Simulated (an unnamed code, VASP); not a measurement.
# What PBE and HSE06 cost for B17N15

The system is a supercell of composition B17N15 with a charge of −2 per cell. A run at the HSE06 level (32 atoms, 1×1×1 shifted k mesh) finished in 7.0 s in the unnamed code, on 8 threads of an Intel Xeon Platinum 8559C (Emerald Rapids), building on an earlier run.

Cell: 32 atoms, edges of 6.277 Å, angles of 109.5°, 5.95 Å³ per atom. Single points with forces, computed with the unnamed code. Settings: a 1×1×1 shifted k mesh; no spin polarisation. Each one ran with 8 threads of an Intel Xeon Platinum 8559C (Emerald Rapids).

| Method | Basis | Gap (eV) | Largest force (eV/Å) | Wall time | Notes |
| --- | --- | --- | --- | --- | --- |
| LDA | PAW (an earlier set), 420 eV | 5.55 | 0.153 | 1.4 s |  |
| PBE | PAW (an earlier set), 550 eV | 5.67 | 0.005 | 1.4 s |  |
| r²SCAN | PAW (an earlier set), 500 eV | 6.23 | 0.156 | 1.8 s |  |
| HSE06 | PAW (an earlier set), 420 eV | 7.13 | 0.111 | 7.0 s | started from an earlier run; also populations and analysis of states |

No ratio to PBE is drawn for r²SCAN or HSE06, since the runs differ in settings. From LDA to HSE06 the gap goes from 5.55 to 7.13 eV.

The cell is the same as above. Single points with forces and stress, computed with VASP 6.6.1. Settings: a 1×1×1 shifted k mesh; no spin polarisation.

| Method | Basis | Largest force (eV/Å) | Hardware | Notes |
| --- | --- | --- | --- | --- |
| LDA | PAW (B, N), 520 eV | 0.148 | 1 MPI rank, Intel Xeon Platinum 8259CL (Cascade Lake) | also fields on a grid |
| r²SCAN | PAW (B, N), 580 eV | 0.181 | 1 MPI rank, Intel Xeon | symmetry off |
| HSE06 | PAW (B, N), 520 eV | 0.102 | 1 MPI rank, Intel Xeon Platinum 8259CL (Cascade Lake) | PRECFOCK = Fast; also fields on a grid |

The HSE06 (unnamed code) run was launched with `dft run input.yaml --threads 8 --pin off --max-ram 18841MiB --backend cpu --events-out ev --progress --plain --runs-dir out`.

Times are wall-clock times, each measured once on a host shared with other jobs, which makes it rough. The times of the unnamed code are those of a development build of December 2026. Gaps lie between the cell's highest filled and lowest empty level on the k mesh. The 1×1×1 mesh is coarse, and a denser one would cost more. Results belong to these settings; their convergence is not shown here.
